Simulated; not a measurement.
# AgSi64 at 5 levels of theory: results, times and hardware

The system is a supercell of composition AgSi64. A run at the HSE06 level (65 atoms, 1×1×1 shifted k mesh) took 68 s, on one NVIDIA H100 GPU and 2 threads of an AMD EPYC 7R13 (Zen 3). Every run below took under five minutes.

Cell: 65 atoms, edges of 10.866 Å, angles of 90°, 19.74 Å³ per atom. Single points with forces, populations and analysis of states, run with an electronic-structure code. Settings: a 1×1×1 shifted k mesh; spin-polarised; symmetry off. Hardware for each run: one NVIDIA H100 GPU and 2 threads of an AMD EPYC 7R13 (Zen 3).
- LDA (plane waves to 420 eV with PAW): 15 s; gap 0.03 eV, largest force 0.097 eV/Å, net moment 0.65 μB
- PBE (plane waves to 420 eV with PAW): 13 s; gap 0.08 eV, largest force 0.084 eV/Å, net moment 0.97 μB
- r²SCAN (plane waves to 500 eV with PAW): 19 s; gap 0.12 eV, largest force 0.078 eV/Å, net moment 1.00 μB
- HSE06 (plane waves to 420 eV with PAW): 68 s; largest force 0.081 eV/Å
- PBE0 (plane waves to 420 eV with PAW): 83 s; largest force 0.080 eV/Å

No ratio to PBE is drawn for r²SCAN, HSE06 or PBE0, because of different settings or searches for a lower state. At one k point in this cell, the results of HSE06 and PBE0 may be off.

The HSE06 run was launched with `dft run in.yaml --threads 2 --pin off --max-ram 30400MiB --runs-dir r --events-out ev --progress --plain --backend cuda --devices 0, --max-vram 18GiB`.

Each time is the wall time of a single run on a shared host, where other jobs can slow it. Other jobs may have used the GPU too. The times of the program are those of a development build of December 2026. With spin, its times can include a search for a lower state. Gaps lie between the cell's highest filled and lowest empty level on the k mesh. The results hold for the settings shown, and need not be converged.
